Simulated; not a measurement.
# How long does r²SCAN take for CHBNSe?

CHBNSe (SMILES N=B[C]=[Se]) has 5 atoms, and is taken here as neutral and with spin multiplicity 2. A run at the r²SCAN-D4/def2-SVP level (79 basis functions) needed 23 s, on 1 thread of an Intel Xeon at 2.5 GHz (Skylake/Cascade Lake).

Neighbour distances: C–Se 1.69 Å, B–N 1.26 Å, B–C 1.44 Å, N–H 0.99 Å. Single points, run with an electronic-structure code. Settings: unrestricted. Hardware for each run: 1 thread of an Intel Xeon at 2.5 GHz (Skylake/Cascade Lake).

| Method | Basis | Energy (hartree) | Wall time | Notes |
| --- | --- | --- | --- | --- |
| r²SCAN-D4 | def2-SVP (79 functions) | −2519.34645 | 23 s | no search from other starts |
| HF | STO-3G (34 functions) | −2489.58283 | 27 s |  |

No cost ratio is given, since the runs differ in settings. ⟨S²⟩ of the unrestricted determinant reaches 1.48, against 0.75 for a pure spin state.

The r²SCAN-D4/def2-SVP run was launched with `dft run input.yaml --threads 1 --pin off --max-ram 2610MiB --events-out events.jsonl --progress --plain --runs-dir runs`.

Each time is the wall time of a single run on a shared host, where other jobs can slow it. The times of the program are those of a development build of December 2026. Unless noted, its times include a search for a lower state from other starts. The results hold for the settings shown, and need not be converged.
